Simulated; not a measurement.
# What r²SCAN and PBE0 cost for CH3ClGeSi

CH3ClGeSi (SMILES Cl[SiH2][CH]=[Ge]) has 7 atoms, and is taken here as neutral and with spin multiplicity 3, which need not be its ground state. A run at the PBE0/def2-TZVPD level (207 basis functions) finished in 96 s, on 2 threads of an Arm Neoverse V1. Every run below took under five minutes.

Neighbour distances include: Ge–C 1.85 Å, Si–Cl 2.19 Å, Si–C 1.82 Å, Si–H 1.50 Å. Single point, run with an electronic-structure code. Settings: def2-TZVPD (207 functions); unrestricted. PBE0 took 96 s on 2 threads of an Arm Neoverse V1. Result: energy −2865.97317 hartree.

Another geometry was used too. Neighbour distances include: Ge–C 1.82 Å, Si–Cl 2.04 Å, Si–C 1.87 Å, Si–H 1.47 Å. Single point, computed with an electronic-structure code. Settings: def2-SVP (97 functions); unrestricted; no search from other starts. r²SCAN-D4 took 5.7 s on 2 threads of an Arm Neoverse V1. Result: energy −2865.92661 hartree.

The PBE0/def2-TZVPD run was launched with `dft run input.yaml --threads 2 --pin off --max-ram 4350MiB --events-out events.jsonl --progress --plain --runs-dir runs`.

Times are wall-clock times, each measured once on a shared host, where other jobs can slow it. The times of the program are those of a development build of December 2026. Unless noted, its times include a search for a lower state from other starts. Results belong to these settings; their convergence is not shown here.
